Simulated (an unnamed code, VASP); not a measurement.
Timings for Zn6Ga6P6S6: HSE06 and more

The system is an interface cell of composition Zn6Ga6P6S6. A run at the HSE06 level (24 atoms, 6×4×1 k mesh) needed 79 s in the unnamed code, on 8 threads of an AMD EPYC 9R45 (Zen 5).

Cell: 24 atoms, edges of 3.784, 6.203 and 19.862 Å, angles of 90°. Single points with fields on a grid, run with the unnamed code. Settings: no spin polarisation. Each run used 8 threads of an AMD EPYC 9R45 (Zen 5).

Method  Basis                         k mesh  Gap (eV)  Largest force (eV/Å)  Wall time  Notes
r²SCAN  PAW (an earlier set), 500 eV  8×4×2   2.00      0.084                 22 s       also forces
HSE06   PAW (an earlier set), 420 eV  6×4×1   2.46      –                     79 s

The cell is the same as above. Single point with forces and stress, run with VASP 6.6.1. Settings: plane waves to 400 eV with PAW (Ga_d, P, S, Zn); an 8×4×2 k mesh; no spin polarisation. PBEsol result: gap 1.56 eV, largest force 0.020 eV/Å.

The HSE06 run was launched with:
    dft run input.yaml --threads 8 --pin off --max-ram 22528MiB --backend cpu --events-out ev --progress --plain --runs-dir out

Times are wall-clock times, each measured once on a shared host, where other jobs can slow it. The times of the unnamed code are those of a development build of December 2026. Gaps lie between the cell's highest filled and lowest empty level on the k mesh. The results hold for the settings shown, and need not be converged.
